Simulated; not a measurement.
# CH7BGaGeLi at 2 levels of theory: results, times and hardware

CH7BGaGeLi has 12 atoms, and is taken here as neutral and with spin multiplicity 1. A run at the r²SCAN-D4/def2-SVP level (136 basis functions) finished in 16 s, on 2 threads of an AMD EPYC (Zen 3). Every run below took under a minute.

Neighbour distances include: Ga–Ge 2.93 Å, Ge–C 2.04 Å, B–Ge 2.00 Å, Ga–B 2.41 Å. Single points, run with an electronic-structure code. Hardware for each run: 2 threads of an AMD EPYC (Zen 3).
- r²SCAN-D4 (def2-SVP, 136 functions; no search from other starts): 16 s; energy −4075.82039 hartree
- HF (STO-3G, 58 functions): 10 s; energy −4025.65647 hartree

No cost ratio is given, since the runs differ in settings.

The r²SCAN-D4/def2-SVP run was launched with `dft run input.yaml --threads 2 --pin off --max-ram 4350MiB --events-out events.jsonl --progress --plain --runs-dir runs`.

Times are wall-clock times, each measured once on a host shared with other jobs, which makes it rough. The program was a development build of December 2026, and later builds may differ in speed. Unless noted, its times include a search for a lower state from other starts. Results belong to these settings; their convergence is not shown here.
